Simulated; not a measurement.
How long does PBE0 take for C2H4OSi?

C2H4OSi (SMILES OCC#[SiH]) has 8 atoms, and is taken here as neutral and with spin multiplicity 1. A geometry optimisation at the PBE0-D4/def2-TZVP level (154 basis functions) finished in 82 s, on 2 threads of an Arm Neoverse V2.

Neighbour distances at the start include: Si–C 1.70 Å, C–O 1.42 Å, C–C 1.51 Å, Si–H 1.46 Å. Geometry optimisations, computed with an electronic-structure code.

Method   Basis                      Energy (hartree)  Dipole (D)  Wall time  Hardware
PBE      def2-SVP (80 functions)    −442.65332        0.78        82 s       1 thread, Intel Xeon at 2.5 GHz (Skylake/Cascade Lake)
PBE0-D4  def2-TZVP (154 functions)  −443.01105        1.69        82 s       2 threads, Arm Neoverse V2

No ratio is drawn from the two times, since the runs differ in hardware and settings.

The PBE0-D4/def2-TZVP run was launched with:
    dft run in.yaml --threads 2 --pin off --events-out ev --progress --plain --max-ram 4352MiB

Each time is the wall time of a single run on a shared host, where other jobs can slow it. The program was a development build of December 2026, and later builds may differ in speed. Unless noted, its times include a search for a lower state from other starts. The results hold for the settings shown, and need not be converged.
